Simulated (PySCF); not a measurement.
# C6H9N2 at 2 levels of theory: results, times and hardware

C6H9N2 (SMILES [NH3+]Cc1ccncc1) has 17 atoms, and is taken here with a charge of +1 and with spin multiplicity 1. An NMR calculation at the PBE0/3-21G level (90 basis functions) needed 8.9 s in PySCF, on 1 thread of an Intel Xeon Platinum 8488C (Sapphire Rapids). Every run below took under a minute.

Neighbour distances: C–N 1.32 to 1.50 Å, C–C 1.39 to 1.51 Å, N–H 1.03 Å, C–H 1.08 to 1.09 Å. NMR calculations, run with PySCF 2.14.0 (with in-house routines). Settings: density fitting. Hardware for each run: 1 thread of an Intel Xeon Platinum 8488C (Sapphire Rapids).
- PBE0 (3-21G, 90 functions; continuum solvent, cyclohexane): 8.9 s; mean C shielding 98.8 ppm, mean H shielding 26.59 ppm, HOMO–LUMO gap 5.95 eV
- X3LYP (6-31++G**, 198 functions; also field gradients): 41 s; mean C shielding 75.4 ppm, mean H shielding 25.47 ppm, HOMO–LUMO gap 5.06 eV

No ratio is drawn from the two times, since the runs differ in settings.

Each time is the wall time of a single run on a shared host, where other jobs can slow it. The results hold for the settings shown, and need not be converged.
